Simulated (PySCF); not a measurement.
# Si2O2Cl4: results and run times by method

Si2O2Cl4 has 8 atoms, and is taken here as neutral and with spin multiplicity 1. An NMR calculation at the B3LYP/pcSseg-1 level (178 basis functions) took 58 s in PySCF, on 1 thread of an Intel Xeon at 2.5 GHz. Every run below took under five minutes.

Neighbour distances: Si–Cl 2.02 Å, Si–Si 2.38 Å, Si–O 1.68 Å. NMR calculations, computed with PySCF 2.14.0 (with in-house routines). Settings: pcSseg-1 (178 functions); density fitting. Each run used 1 thread of an Intel Xeon at 2.5 GHz.

| Method | HOMO–LUMO gap (eV) | Wall time | Notes |
| --- | --- | --- | --- |
| B3LYP | 8.28 | 58 s |  |
| PBE0 | 8.84 | 94 s | also field gradients and fields on a grid |

No cost ratio is given, since the runs differ in settings.

Times are wall-clock times, each measured once on a host shared with other jobs, which makes it rough. Results belong to these settings; their convergence is not shown here.
